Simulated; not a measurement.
# What HF and r²SCAN cost for CH6OSi

CH6OSi (SMILES [CH2][OH+][SiH3]) has 9 atoms, and is taken here with a charge of +1 and with spin multiplicity 2. A run at the r²SCAN-D4/def2-SVP level (76 basis functions) finished in 1.5 s, on 1 thread of an Intel Xeon 6975P-C (Granite Rapids). Every run below took under ten seconds.

Neighbour distances include: Si–O 1.87 Å, C–O 1.38 Å, Si–H 1.45 to 1.46 Å, O–H 0.97 Å. Single points, run with an electronic-structure code. Settings: unrestricted. Each run used 1 thread of an Intel Xeon 6975P-C (Granite Rapids).
- r²SCAN-D4 (def2-SVP, 76 functions; no search from other starts): 1.5 s; energy −405.80404 hartree
- HF (STO-3G, 25 functions): 0.12 s; energy −400.12823 hartree

No ratio is drawn from the two times, since the runs differ in settings.

The r²SCAN-D4/def2-SVP run was launched with `dft run input.yaml --threads 1 --pin off --max-ram 2610MiB --events-out events.jsonl --progress --plain --runs-dir runs`.

Times are wall-clock times, each measured once on a host shared with other jobs, which makes it rough. The times of the program are those of a development build of December 2026. Unless noted, its times include a search for a lower state from other starts. The results hold for the settings shown, and need not be converged.
